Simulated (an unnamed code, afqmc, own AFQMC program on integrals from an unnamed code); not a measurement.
ZrO: results and run times by method

ZrO has 2 atoms, and is taken here as neutral and with spin multiplicity 5, which need not be its ground state.

Neighbour distances: Zr–O 1.72 Å. Single points, run with the unnamed code. Settings: unrestricted; core potential.

Method   Basis                       Energy (hartree)  Correlation energy (hartree)  Wall time  Hardware                                            Notes
PBE      def2-TZVPP (87 functions)   −122.04872        –                             18 s       1 thread, AMD EPYC 7R13 (Zen 3)
r²SCAN   def2-TZVPP (87 functions)   −122.10546        –                             63 s       1 thread, AMD EPYC 7R13 (Zen 3)
HF       def2-TZVPP (87 functions)   −121.30840        –                             6.0 s      1 thread, AMD EPYC 7R13 (Zen 3)
B3LYP    def2-TZVPP (87 functions)   −122.12794        –                             5.5 s      1 thread, AMD EPYC 7R13 (Zen 3)
PBE0     def2-TZVPP (87 functions)   −122.02637        –                             6.0 s      1 thread, AMD EPYC 7R13 (Zen 3)
ωB97M-V  def2-TZVPP (87 functions)   −122.00495        –                             28 s       1 thread, AMD EPYC 7R13 (Zen 3)
B2PLYP   def2-TZVPP (87 functions)   −121.90241        –                             17 s       1 thread, AMD EPYC 7R13 (Zen 3)                     5 frozen orbitals
B2PLYP   def2-QZVPP (138 functions)  −121.91397        –                             12 s       1 × NVIDIA H100 + 2 threads, AMD EPYC 7R13 (Zen 3)  5 frozen orbitals
MP2      def2-SVP (45 functions)     −121.51786        −0.32394                      6.0 s      1 thread, Arm Neoverse V2                           no frozen orbitals; also forces
RPA@PBE  def2-TZVPP (87 functions)   −121.72713        −0.45077                      22 s       1 thread, AMD EPYC 7R13 (Zen 3)                     5 frozen orbitals

No ratio to PBE/def2-TZVPP is drawn for the higher levels, because of different hardware or settings or searches for a lower state.

The geometry is the same as above. Single point, computed with afqmc (an in-house AFQMC program). Settings: def2-TZVPP (87 functions); unrestricted; 10 correlated electrons; integrals made beforehand. AFQMC/CISD (phaseless, with the CISD trial state; statistical error 0.09 millihartree) result: energy −121.57320 hartree.

The AFQMC/CISD/def2-TZVPP run was launched with:
    afqmc ham --method phaseless --trial cisd --walkers 1900 --populations 20 --least-time 60 --time-step 0.005 --steps-per-block 50 --equilibration-blocks 40 --max-blocks 4000 --target-error 0.00019 --factor-cut 1e-05 --start spin_pure --seed 9159 --release-times 0.24,0.51,0.99,1.62,2.4 --release-step 0.03 --release-every 3 --taylor-order 6

Times are wall-clock times, each measured once on a host shared with other jobs, which makes it rough. Other jobs may have used the GPU too. The times of the unnamed code are those of a development build of December 2026. Unless noted, its times include a search for a lower state from other starts. Results belong to these settings; their convergence is not shown here.
